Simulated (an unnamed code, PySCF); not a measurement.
# How long does CCSD(T) take for C4H5F3O2?

C4H5F3O2 (SMILES CCOC(=O)C(F)(F)F) has 14 atoms, and is taken here as neutral and with spin multiplicity 1. A run at the CCSD(T)/def2-TZVPP level (349 basis functions) took 12 s in the unnamed code, on one NVIDIA H100 GPU and 2 threads of an AMD EPYC 7R13 (Zen 3).

Neighbour distances: C–F 1.32 to 1.33 Å, C–O 1.19 to 1.44 Å, C–C 1.51 to 1.55 Å, C–H 1.09 Å. Single points, run with the unnamed code. Hardware for each run: one NVIDIA H100 GPU and 2 threads of an AMD EPYC 7R13 (Zen 3).

| Method | Basis | Energy (hartree) | Correlation energy (hartree) | HOMO–LUMO gap (eV) | Dipole (D) | Wall time | Notes |
| --- | --- | --- | --- | --- | --- | --- | --- |
| LDA | def2-TZVPP (349 functions) | −601.31142 | – | 5.17 | – | 1.9 s |  |
| BLYP-D4 | def2-TZVPP (349 functions) | −605.59759 | – | 5.28 | – | 1.9 s |  |
| B97M-V | def2-TZVPP (349 functions) | −605.53772 | – | 6.11 | – | 3.7 s |  |
| r²SCAN-D4 | def2-TZVPP (349 functions) | −605.40807 | – | 5.83 | 3.15 | 3.2 s | also forces |
| CAM-B3LYP-D4 | def2-TZVPP (349 functions) | −605.50198 | – | 10.83 | – | 2.1 s |  |
| HSE06-D4 | def2-TZVPP (349 functions) | −605.04080 | – | 7.31 | – | 1.8 s |  |
| PBE0-D4 | def2-TZVPP (349 functions) | −605.06832 | – | 8.11 | – | 2.4 s |  |
| PBE-QIDH | def2-TZVPP (349 functions) | −604.97794 | – | – | – | 3.4 s | 9 frozen orbitals |
| MP2 | def2-QZVPP (663 functions) | −604.73097 | −2.00543 | – | – | 4.6 s | 9 frozen orbitals |
| RPA@PBE | def2-TZVPP (349 functions) | −605.42779 | −2.84202 | – | – | 4.1 s | 9 frozen orbitals |
| CCSD(T) | def2-TZVPP (349 functions) | −604.64730 | −1.94816 | – | – | 12 s | 9 frozen orbitals |

No ratio to LDA/def2-TZVPP is drawn for the higher levels, because of different settings or a GPU on a shared host.

Another geometry was used too. Neighbour distances: C–F 1.32 to 1.34 Å, C–O 1.19 to 1.44 Å, C–C 1.51 to 1.55 Å, C–H 1.09 Å. NMR calculations, run with PySCF 2.14.0 (with in-house routines). Settings: pcSseg-2 (394 functions); density fitting. Each one ran with 2 threads of an Intel Xeon at 2.5 GHz.

| Method | Mean C shielding (ppm) | Mean H shielding (ppm) | HOMO–LUMO gap (eV) |
| --- | --- | --- | --- |
| KT3 | 91.5 | 29.07 | 5.47 |
| ωB97X-D | 91.0 | 29.10 | 11.92 |

The CCSD(T)/def2-TZVPP run was launched with `dft run in.yaml --threads 2 --pin off --events-out ev --progress --plain --max-ram 20480MiB --backend cuda --devices 0, --max-vram 18GiB`.

Each time is the wall time of a single run on a shared host, where other jobs can slow it. Other jobs may have used the GPU too. The times of the unnamed code are those of a development build of December 2026. Unless noted, its times include a search for a lower state from other starts. Results belong to these settings; their convergence is not shown here.
